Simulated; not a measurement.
# Be8O8: results and run times by method

Be8O8 has 16 atoms, and is taken here with a charge of +1 and with spin multiplicity 4, which need not be its ground state. A run at the MP2/def2-SVP level (184 basis functions) took 10 s, on 4 threads of an Intel Xeon Platinum 8259CL (Cascade Lake), building on an earlier run. Every run below took under five minutes.

Neighbour distances: Be–O 1.43 to 1.64 Å, Be–Be 2.21 Å. Single points, run with an electronic-structure code. Settings: unrestricted; no search from other starts. Each one ran with 4 threads of an Intel Xeon Platinum 8259CL (Cascade Lake).

| Method | Basis | Energy (hartree) | Correlation energy (hartree) | Wall time | Notes |
| --- | --- | --- | --- | --- | --- |
| PBE-D4 | def2-TZVP (400 functions) | −719.69269 | – | 36 s | started from an earlier run |
| r²SCAN-D4 | def2-TZVP (400 functions) | −720.20254 | – | 66 s | started from an earlier run |
| HF | 6-31G (144 functions) | −716.41639 | – | 6.5 s |  |
| B3LYP-D4 | 6-31G (144 functions) | −720.22932 | – | 14 s |  |
| LC-ωPBE | def2-TZVP (400 functions) | −719.93703 | – | 80 s | started from an earlier run |
| PBE0-D4 | def2-TZVP (400 functions) | −719.67819 | – | 2.8 min | started from an earlier run |
| PBE-QIDH | def2-TZVP (400 functions) | −719.57103 | – | 66 s | 8 frozen orbitals; started from an earlier run |
| MP2 | def2-SVP (184 functions) | −717.50133 | −1.58043 | 10 s | 8 frozen orbitals; started from an earlier run |

With matching settings and hardware, B3LYP-D4/6-31G took about 2.2 times as long as HF/6-31G. No ratio to HF/6-31G is drawn for the other higher levels, since the runs differ in settings.

The MP2/def2-SVP run was launched with `dft run in.yaml --threads 4 --pin off --events-out ev --progress --plain --max-ram 6963MiB`.

Each time is the wall time of a single run on a shared host, where other jobs can slow it. The program was a development build of December 2026, and later builds may differ in speed. The results hold for the settings shown, and need not be converged.
